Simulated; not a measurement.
# AlSnSiH5ClF at 3 levels of theory: results, times and hardware

AlSnSiH5ClF has 10 atoms, and is taken here as neutral and with spin multiplicity 1. A run at the CCSD(T)/def2-SVP level (119 basis functions) took 13 s, on 2 threads of an Intel Xeon 6975P-C (Granite Rapids).

Neighbour distances include: Sn–Cl 2.73 Å, Sn–Si 2.62 Å, Al–Sn 2.70 Å, Al–Cl 2.28 Å. Single points, computed with an electronic-structure code. Settings: core potential. Each one ran with 2 threads of an Intel Xeon 6975P-C (Granite Rapids).
- MP2 (def2-TZVPP, 277 functions; 20 frozen orbitals): 8.7 s; energy −1307.23651 hartree, correlation energy −0.97301 hartree
- CCSD(T) (def2-SVP, 119 functions; 20 frozen orbitals): 13 s; energy −1306.44910 hartree, correlation energy −0.66626 hartree

No ratio is drawn from the two times, since the runs differ in settings.

Another geometry was used too. Neighbour distances include: Sn–Cl 2.83 Å, Sn–Si 2.60 Å, Al–Sn 2.80 Å, Al–Cl 2.09 Å. Single point, computed with an electronic-structure code. Settings: def2-SVP (119 functions); no search from other starts; core potential. r²SCAN-D4 took 2.1 s on 2 threads of an Intel Xeon 6975P-C (Granite Rapids). Result: energy −1308.94849 hartree, HOMO–LUMO gap 2.86 eV.

The CCSD(T)/def2-SVP run was launched with `dft run input.yaml --threads 2 --pin off --max-ram 4350MiB --events-out events.jsonl --progress --plain --runs-dir runs`.

Times are wall-clock times, each measured once on a shared host, where other jobs can slow it. The times of the program are those of a development build of December 2026. Unless noted, its times include a search for a lower state from other starts. The results hold for the settings shown, and need not be converged.
